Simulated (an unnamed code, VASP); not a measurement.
LuSeF at 2 levels of theory: results, times and hardware

The system is a crystal of composition LuSeF. A relaxation of cell and atoms at the r²SCAN+rVV10 level (6 atoms, 6×6×4 k mesh) finished in 9.1 min in the unnamed code, on 2 threads of an AMD EPYC (Zen 3).

Starting cell: 6 atoms, space group Pmmn, edges of 3.914, 4.032 and 8.920 Å, angles of 90°, 23.46 Å³ per atom. Relaxation of cell and atoms, computed with the unnamed code. Further output: fields on a grid. Settings: plane waves to 500 eV with PAW; a 6×6×4 k mesh; no spin polarisation. r²SCAN+rVV10 took 9.1 min on 2 threads of an AMD EPYC (Zen 3). Result: relaxed volume 23.37 Å³/atom, gap 1.81 eV.

The cell is the same as at the start above. Single point with forces and stress, computed with VASP 6.6.1. Settings: plane waves to 600 eV with PAW (F, Lu, Se); a 6×6×4 k mesh; no spin polarisation; PBEsol. Result: gap 1.35 eV, pressure 0.3 GPa, largest force 0.052 eV/Å.

The r²SCAN+rVV10 run was launched with:
    dft run input.yaml --threads 2 --pin off --max-ram 2211MiB --backend cpu --events-out ev --progress --plain --runs-dir out

Times are wall-clock times, each measured once on a host shared with other jobs, which makes it rough. The unnamed code was a development build of December 2026, and later builds may differ in speed. Gaps are read on the k mesh, which can miss the band edges. Results belong to these settings; their convergence is not shown here.
